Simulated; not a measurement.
# C4H6I2N2Ni: results and run times by method

C4H6I2N2Ni has 15 atoms, and is taken here as neutral and with spin multiplicity 1. A run at the RPA@PBE/def2-TZVP level (367 basis functions) took 7.0 s, on one NVIDIA H100 GPU and 2 threads of an AMD EPYC 7R13 (Zen 3), building on an earlier run. Every run below took under a minute.

Neighbour distances include: Ni–I 2.53 Å, Ni–N 1.80 Å, C–N 1.16 Å, C–C 1.44 Å. Single points, run with an electronic-structure code. Settings: no search from other starts.

| Method | Basis | Energy (hartree) | Correlation energy (hartree) | HOMO–LUMO gap (eV) | Wall time | Hardware | Notes |
| --- | --- | --- | --- | --- | --- | --- | --- |
| PBE-D4 | def2-TZVP (367 functions) | −2368.95381 | – | 1.25 | 5.0 s | 1 × NVIDIA H100 + 2 threads, AMD EPYC 7R13 (Zen 3) | core potential; started from an earlier run |
| B97M-V | def2-TZVP (367 functions) | −2369.14569 | – | 1.83 | 7.5 s | 1 × NVIDIA H100 + 2 threads, AMD EPYC 7R13 (Zen 3) | core potential; started from an earlier run |
| r²SCAN-D4 | def2-TZVP (367 functions) | −2369.59109 | – | 1.56 | 5.5 s | 1 × NVIDIA H100 + 2 threads, AMD EPYC 7R13 (Zen 3) | core potential; started from an earlier run |
| HF | STO-3G (108 functions) | −15451.99124 | – | 7.06 | 16 s | 2 threads, AMD EPYC 7R13 (Zen 3) |  |
| BHLYP-D4 | def2-TZVP (367 functions) | −2369.18379 | – | 6.53 | 3.7 s | 1 × NVIDIA H100 + 2 threads, AMD EPYC 7R13 (Zen 3) | core potential; started from an earlier run |
| CAM-B3LYP-D4 | def2-TZVP (367 functions) | −2369.47792 | – | 6.12 | 7.0 s | 1 × NVIDIA H100 + 2 threads, AMD EPYC 7R13 (Zen 3) | core potential; started from an earlier run |
| PBE0-D4 | def2-TZVP (367 functions) | −2368.98042 | – | 3.85 | 6.0 s | 1 × NVIDIA H100 + 2 threads, AMD EPYC 7R13 (Zen 3) | core potential; started from an earlier run |
| RPA@PBE | def2-TZVP (367 functions) | −2367.73720 | −3.78088 | – | 7.0 s | 1 × NVIDIA H100 + 2 threads, AMD EPYC 7R13 (Zen 3) | 19 frozen orbitals; core potential; started from an earlier run |

No ratio to PBE-D4/def2-TZVP is drawn for the higher levels, because of a start from an earlier run. A busy host probably lengthened the runs of CAM-B3LYP-D4/def2-TZVP and PBE0-D4/def2-TZVP.

The RPA@PBE/def2-TZVP run was launched with `dft run in.yaml --threads 2 --pin off --events-out ev --progress --plain --max-ram 32768MiB --backend cuda --devices 0, --max-vram 18GiB`.

Times are wall-clock times, each measured once on a shared host, where other jobs can slow it. Other jobs may have used the GPU too. The times of the program are those of a development build of December 2026. The results hold for the settings shown, and need not be converged.
